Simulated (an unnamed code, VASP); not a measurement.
# HgTeF6: PBEsol and r²SCAN

The system is a crystal of composition HgTeF6. A relaxation of cell and atoms at the r²SCAN+rVV10 level (8 atoms, 6×6×6 k mesh) took 50 s in the unnamed code, on 4 threads of an Arm Neoverse V1.

Starting cell: 8 atoms, space group R-3m, edges of 4.845 Å, angles of 94.8°, 14.05 Å³ per atom. Relaxation of cell and atoms, run with the unnamed code. Settings: plane waves to 500 eV with PAW; a 6×6×6 k mesh; no spin polarisation. r²SCAN+rVV10 took 50 s on 4 threads of an Arm Neoverse V1. Result: relaxed volume 13.59 Å³/atom, gap 0.94 eV.

The cell is the same as at the start above. Single point with forces, stress and fields on a grid, computed with VASP 6.6.1. Settings: plane waves to 600 eV with PAW (F, Hg, Te); a 4×4×4 k mesh; no spin polarisation; PBEsol. Result: gap 0.64 eV, pressure −0.4 GPa, largest force 0.030 eV/Å.

The r²SCAN+rVV10 run was launched with `dft run input.yaml --threads 4 --pin off --max-ram 4608MiB --backend cpu --events-out ev --progress --plain --runs-dir out`.

Times are wall-clock times, each measured once on a host shared with other jobs, which makes it rough. The unnamed code was a development build of December 2026, and later builds may differ in speed. Gaps are read on the k mesh, which can miss the band edges. The results hold for the settings shown, and need not be converged.
